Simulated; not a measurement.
# How long does HSE06 take for Y32SbN31?

The system is a supercell of composition Y32SbN31. A run at the HSE06 level (64 atoms, 1×1×1 shifted k mesh) took 16 s, on one NVIDIA GB200 GPU and 8 threads of an Arm Neoverse V2. Every run below took under a minute.

Cell: 64 atoms, edges of 9.713 Å, angles of 90°, 14.32 Å³ per atom. Single point with forces, populations and analysis of states, run with an electronic-structure code. Settings: plane waves to 420 eV with PAW; a 1×1×1 shifted k mesh; no spin polarisation; symmetry off. HSE06 took 16 s on one NVIDIA GB200 GPU and 8 threads of an Arm Neoverse V2. Result: gap 1.89 eV, largest force 0.095 eV/Å.

Starting cell: 64 atoms, edges of 9.713 Å, angles of 90°, 14.32 Å³ per atom. Its atoms' positions may differ from those above. Relaxation of the atoms, computed with an electronic-structure code. Further output: populations. Settings: plane waves to 420 eV with PAW; a 1×1×1 shifted k mesh; no spin polarisation; symmetry off. PBEsol took 4.9 s on one NVIDIA GB200 GPU and 8 threads of an Arm Neoverse V2. Result: gap 1.06 eV.

The HSE06 run was launched with `dft run in.yaml --threads 8 --pin off --max-ram 118750MiB --runs-dir r --events-out ev --progress --plain --backend cuda --devices 0, --max-vram 170GiB`.

Each time is the wall time of a single run on a shared host, where other jobs can slow it. Other jobs may have used the GPU too. The program was a development build of December 2026, and later builds may differ in speed. Gaps lie between the cell's highest filled and lowest empty level on the k mesh. The results hold for the settings shown, and need not be converged.
